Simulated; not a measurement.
# Timings for C4H9NO: r²SCAN, CCSD(T) and more

C4H9NO (SMILES CC1OCC1N) has 15 atoms, and is taken here as neutral and with spin multiplicity 1. A run at the CCSD(T)/def2-SVP level (129 basis functions) needed 38 s, on 2 threads of an Arm Neoverse V1. Every run below took under a minute.

Neighbour distances include: C–O 1.44 to 1.45 Å, C–N 1.44 Å, C–C 1.51 to 1.56 Å, N–H 1.03 Å. Single points, computed with an electronic-structure code. Hardware for each run: 2 threads of an Arm Neoverse V1.
- MP2 (def2-TZVPP, 312 functions; 6 frozen orbitals): 13 s; energy −287.21937 hartree, correlation energy −1.13043 hartree
- CCSD(T) (def2-SVP, 129 functions; 6 frozen orbitals): 38 s; energy −286.76398 hartree, correlation energy −1.00264 hartree

No ratio is drawn from the two times, since the runs differ in settings.

Another geometry was used too. Neighbour distances include: C–O 1.43 to 1.44 Å, C–N 1.44 Å, C–C 1.52 to 1.54 Å, N–H 1.01 Å. Single point, run with an electronic-structure code. Settings: def2-SVP (129 functions); no search from other starts. r²SCAN-D4 took 2.8 s on 2 threads of an Arm Neoverse V1. Result: energy −287.39157 hartree, HOMO–LUMO gap 6.96 eV.

The CCSD(T)/def2-SVP run was launched with `dft run input.yaml --threads 2 --pin off --max-ram 5220MiB --events-out events.jsonl --progress --plain --runs-dir runs`.

Each time is the wall time of a single run on a shared host, where other jobs can slow it. The times of the program are those of a development build of December 2026. Unless noted, its times include a search for a lower state from other starts. Results belong to these settings; their convergence is not shown here.
